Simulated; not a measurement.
How long does CCSD(T) take for C5H5FS2?

C5H5FS2 (SMILES CSc1cc(F)cs1) has 13 atoms, and is taken here as neutral and with spin multiplicity 1. A run at the CCSD(T)/def2-SVP level (145 basis functions) finished in 36 s, on 4 threads of an Arm Neoverse V1.

Neighbour distances: C–S 1.74 to 1.82 Å, C–F 1.34 Å, C–C 1.37 to 1.42 Å, C–H 1.09 to 1.10 Å. Single points, computed with an electronic-structure code. Hardware for each run: 4 threads of an Arm Neoverse V1.

Method   Basis                       Energy (hartree)  Correlation energy (hartree)  Wall time  Notes
MP2      def2-TZVPP (340 functions)  −1088.25169       −1.40038                      11 s       16 frozen orbitals
CCSD(T)  def2-SVP (145 functions)    −1087.43553       −1.20513                      36 s       16 frozen orbitals

No ratio is drawn from the two times, since the runs differ in settings.

Another geometry was used too. Neighbour distances: C–S 1.72 to 1.82 Å, C–F 1.34 Å, C–C 1.36 to 1.41 Å, C–H 1.07 to 1.09 Å. Single point, run with an electronic-structure code. Settings: def2-SVP (145 functions); no search from other starts. r²SCAN-D4 took 2.1 s on 4 threads of an Arm Neoverse V1. Result: energy −1089.06873 hartree.

The CCSD(T)/def2-SVP run was launched with:
    dft run input.yaml --threads 4 --pin off --max-ram 7830MiB --events-out events.jsonl --progress --plain --runs-dir runs

Times are wall-clock times, each measured once on a host shared with other jobs, which makes it rough. The times of the program are those of a development build of December 2026. Unless noted, its times include a search for a lower state from other starts. The results hold for the settings shown, and need not be converged.
